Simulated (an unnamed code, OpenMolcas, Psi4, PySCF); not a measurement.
# C2H4Cl2: results and run times by method

C2H4Cl2 has 8 atoms, and is taken here with a charge of +1 and with spin multiplicity 2. A run at the CCSD(T)/def2-TZVPP level (202 basis functions) finished in the unnamed code, on 4 threads of an Arm Neoverse V1.

Neighbour distances: C–Cl 1.78 Å, C–C 1.50 Å, C–H 1.09 Å. Single points, computed with PySCF 2.14.0. Settings: unrestricted.

| Method | Basis | Energy (hartree) | Correlation energy (hartree) | Wall time | Hardware | Notes |
| --- | --- | --- | --- | --- | --- | --- |
| BLYP | 6-31G* (72 functions) | −998.54736 | – | 53 s | 1 thread, Arm Neoverse V2 |  |
| PBE | 6-31G* (72 functions) | −998.11474 | – | 54 s | 1 thread, Arm Neoverse V2 |  |
| M06-L | 6-31G* (72 functions) | −998.56828 | – | 1.9 min | 1 thread, Arm Neoverse V2 |  |
| r²SCAN | 6-31G* (72 functions) | −998.48320 | – | 1.8 min | 1 thread, Arm Neoverse V2 |  |
| HF | 3-21G (52 functions) | −991.79909 | – | 1.2 s | 1 thread, Arm Neoverse V1 |  |
| B3LYP | 6-31G* (72 functions) | −998.61640 | – | 33 s | 1 thread, Arm Neoverse V2 |  |
| M06-2X | 6-31G* (72 functions) | −998.49072 | – | 73 s | 1 thread, Arm Neoverse V2 |  |
| PBE0 | 6-31G* (72 functions) | −998.18728 | – | 32 s | 1 thread, Arm Neoverse V2 |  |
| B2PLYP | 6-31G* (72 functions) | −998.18311 | – | 44 s | 1 thread, Arm Neoverse V1 | 12 frozen orbitals |
| MP2 | 6-31G* (72 functions) | −997.13979 | −0.52595 | 2.8 s | 1 thread, Arm Neoverse V1 | 12 frozen orbitals |
| CCSD(T) | 6-31G* (72 functions) | −997.20366 | −0.58981 | 69 s | 1 thread, Arm Neoverse V2 | 12 frozen orbitals |

At the same numerical settings on the same kind of machine, r²SCAN/6-31G* took about 2.0 times as long as PBE/6-31G*, PBE0/6-31G* about 0.60 times and CCSD(T)/6-31G* about 1.3 times. A ratio under one can come from fewer iterations or a quieter host. No ratio to PBE/6-31G* is drawn for B2PLYP/6-31G* or MP2/6-31G*, since the runs differ in hardware or settings. MP2/6-31G* gives 89 % of the correlation energy of CCSD(T)/6-31G*.

The geometry is the same as above. Single points, computed with Psi4 1.11. Settings: 6-31G* (72 functions); unrestricted. Hardware for each run: 1 thread of an Intel Xeon at 2.5 GHz (Skylake/Cascade Lake).

| Method | Energy (hartree) | Correlation energy (hartree) | Notes |
| --- | --- | --- | --- |
| PBE | −998.11474 | – |  |
| HF | −996.61908 | – |  |
| ωB97M-V | −998.48464 | – |  |
| DSD-PBEP86 | −997.69403 | – | 12 frozen orbitals; density fitting for correlation |
| MP2 | −997.13787 | −0.51880 | 12 frozen orbitals |
| MP3 | −997.17999 | −0.56092 | 12 frozen orbitals |
| CCSD(T) | −997.20469 | −0.58561 | 12 frozen orbitals |

MP2 gives 89 % of the correlation energy of CCSD(T).

The geometry is the same as above. Single points, computed with OpenMolcas 26.06. Settings: 6-31G* (72 functions). Each run used 1 thread of an Arm Neoverse V2.

| Method | Energy (hartree) | Notes |
| --- | --- | --- |
| BLYP | −998.54736 | unrestricted |
| r²SCAN | −998.48326 | unrestricted |
| B3LYP | −998.61861 | unrestricted |
| CCSD(T) | −997.20272 | 12 frozen orbitals; restricted open-shell |

Neighbour distances: C–Cl 1.78 Å, C–C 1.50 Å, C–H 1.09 Å. Single points, run with the unnamed code. Settings: unrestricted. Hardware for each run: 4 threads of an Arm Neoverse V1.

| Method | Basis | Energy (hartree) | Correlation energy (hartree) | Notes |
| --- | --- | --- | --- | --- |
| PBE-D4 | def2-TZVPP (202 functions) | −998.22490 | – |  |
| r²SCAN-D4 | def2-TZVPP (202 functions) | −998.58636 | – |  |
| PBE0-D4 | def2-TZVPP (202 functions) | −998.29335 | – |  |
| B2PLYP | def2-TZVPP (202 functions) | −998.34587 | – | 12 frozen orbitals |
| MP2 | def2-QZVPP (374 functions) | −997.51272 | −0.74141 | 12 frozen orbitals |
| CCSD(T) | def2-TZVPP (202 functions) | −997.51721 | −0.77536 | 12 frozen orbitals |

No ratio to PBE-D4/def2-TZVPP is drawn for the higher levels, because of different settings or searches for a lower state.

The CCSD(T)/def2-TZVPP run was launched with `dft run in.yaml --threads 4 --pin off --events-out ev --progress --plain --max-ram 10444MiB`.

Times are wall-clock times, each measured once on a shared host, where other jobs can slow it. Results belong to these settings; their convergence is not shown here.
